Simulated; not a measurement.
# The cost of calculations on In2S3

The system is a crystal of composition In2S3. A run at the HSE06 level (5 atoms, 4×4×4 k mesh) took 2.2 min, on 4 threads of an Arm Neoverse V1. Every run below took under five minutes.

Cell: 5 atoms, space group Imm2, edges of 6.940 Å, angles of 146.8°, 59.2° and 132.5°, 26.78 Å³ per atom. Single points with forces, stress and bands on a path, computed with an electronic-structure code. Settings: no spin polarisation. Each run used 4 threads of an Arm Neoverse V1.

| Method | Basis | k mesh | Gap (eV) | Pressure (GPa) | Largest force (eV/Å) | Wall time | Notes |
| --- | --- | --- | --- | --- | --- | --- | --- |
| PBE | PAW, 420 eV | 8×8×8 | 0.85 | 1.8 | 0.206 | 18 s | also fields on a grid |
| r²SCAN | PAW, 500 eV | 8×8×8 | 1.24 | 0.0 | 0.001 | 21 s |  |
| HSE06 | PAW, 420 eV | 4×4×4 | 1.85 | −0.1 | 0.132 | 2.2 min |  |
| PBE0 | PAW, 420 eV | 4×4×4 | 2.53 | −0.3 | 0.148 | 2.2 min |  |

No ratio to PBE is drawn for r²SCAN, HSE06 or PBE0, since the runs differ in settings.

Starting cell: 5 atoms, space group Imm2, edges of 7.027 Å, angles of 146.9°, 59.7° and 131.9°, 27.99 Å³ per atom. Relaxations of cell and atoms, run with an electronic-structure code. Settings: an 8×8×8 k mesh; no spin polarisation. Each one ran with 4 threads of an Arm Neoverse V1.

| Method | Basis | Relaxed volume (Å³/atom) | Gap (eV) | Wall time | Notes |
| --- | --- | --- | --- | --- | --- |
| PBEsol | PAW, 420 eV | 25.69 | 0.71 | 77 s | also fields on a grid |
| r²SCAN | PAW, 500 eV | 26.78 | 1.24 | 1.9 min |  |

No ratio is drawn from the two times, since the runs differ in settings.

The HSE06 run was launched with `dft run input.yaml --threads 4 --pin off --max-ram 5529MiB --backend cpu --events-out ev --progress --plain --runs-dir out`.

Times are wall-clock times, each measured once on a host shared with other jobs, which makes it rough. The times of the program are those of a development build of December 2026. Gaps are read on the k mesh, which can miss the band edges. The results hold for the settings shown, and need not be converged.
